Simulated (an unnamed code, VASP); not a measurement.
# K3Si12 at 2 levels of theory: results, times and hardware

The system is an interface cell of composition K3Si12. A run at the r²SCAN level (15 atoms, 7×7×2 k mesh) took 25 min in VASP, with 1 MPI rank on an Intel Xeon.

Cell: 15 atoms, edges of 5.444, 5.444 and 12.796 Å, angles of 90°. Single point with forces and stress, run with VASP 6.6.1. Settings: plane waves to 440 eV with PAW (K_sv, Si); a 7×7×2 k mesh; no spin polarisation. r²SCAN took 25 min with 1 MPI rank on an Intel Xeon. Result: no gap, largest force 0.025 eV/Å.

The time of r²SCAN includes a first step with PBE, which took 7.1 min.

Another structure of this composition, at the start: 15 atoms, edges of 5.444, 5.444 and 17.696 Å, angles of 90°. Relaxation of the atoms and part of the cell, computed with the unnamed code. Further output: populations and fields on a grid. Settings: plane waves to 500 eV with PAW; a 7×7×2 k mesh; no spin polarisation; r²SCAN. Result: no gap.

Another structure of this composition, at the start: 15 atoms, edges of 5.470, 5.470 and 17.677 Å, angles of 90°. Relaxation of the atoms and part of the cell, computed with the unnamed code. Further output: populations and fields on a grid. Settings: plane waves to 420 eV with PAW; a 7×7×2 k mesh; no spin polarisation; PBE. Result: no gap.

Each step of the r²SCAN (VASP) run was launched with `mpirun -np 1 vasp_std > vasp.out`.

Times are wall-clock times, each measured once on a shared host, where other jobs can slow it. The results hold for the settings shown, and need not be converged.
